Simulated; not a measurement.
The cost of calculations on CH6GeO2

CH6GeO2 has 10 atoms, and is taken here with a charge of +1 and with spin multiplicity 2. A run at the ωB97X/pcseg-2 level (217 basis functions) needed 30 s, on 4 threads of an AMD EPYC 7B13 (Zen 3). Every run below took under a minute.

Neighbour distances include: Ge–O 1.79 Å, Ge–C 1.97 Å, C–O 1.42 Å, Ge–H 1.53 to 1.54 Å. Single points, run with an electronic-structure code. Hardware for each run: 4 threads of an AMD EPYC 7B13 (Zen 3).

Method             Basis                         Energy (hartree)  Wall time  Notes
PBEsol-D3(BJ)-ATM  x2c-TZVPPall (225 functions)  −2288.07090       12 s       unrestricted
ωB97X              pcseg-2 (217 functions)       −2268.89974       30 s       restricted open-shell

No ratio is drawn from the two times, since the runs differ in settings.

The ωB97X/pcseg-2 run was launched with:
    dft run in.yaml --threads 4 --pin off --events-out ev --progress --plain --max-ram 10444MiB

Times are wall-clock times, each measured once on a host shared with other jobs, which makes it rough. The program was a development build of December 2026, and later builds may differ in speed. Unless noted, its times include a search for a lower state from other starts. The results hold for the settings shown, and need not be converged.
